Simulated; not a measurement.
# Zr4O8 at 3 levels of theory: results, times and hardware

Zr4O8 has 12 atoms, and is taken here with a charge of +1 and with spin multiplicity 2. A run at the PBE0-D4/def2-TZVP level (408 basis functions) finished in 2.4 min, on 4 threads of an Arm Neoverse V1. Every run below took under five minutes.

Neighbour distances: Zr–Zr 2.91 to 3.12 Å, Zr–O 1.78 to 2.37 Å. Single points, run with an electronic-structure code. Settings: def2-TZVP (408 functions); unrestricted; no search from other starts; core potential. Each run used 4 threads of an Arm Neoverse V1.

| Method | Energy (hartree) | Wall time | Notes |
| --- | --- | --- | --- |
| PBE-D4 | −790.26111 | 97 s | started from an earlier run |
| r²SCAN-D4 | −790.61438 | 4.0 min | started from an earlier run |
| PBE0-D4 | −790.06920 | 2.4 min |  |

No ratio to PBE-D4 is drawn for r²SCAN-D4 or PBE0-D4, because of different settings or a start from an earlier run.

The PBE0-D4 run was launched with `dft run in.yaml --threads 4 --pin off --events-out ev --progress --plain --max-ram 6963MiB`.

Each time is the wall time of a single run on a host shared with other jobs, which makes it rough. The times of the program are those of a development build of December 2026. The results hold for the settings shown, and need not be converged.
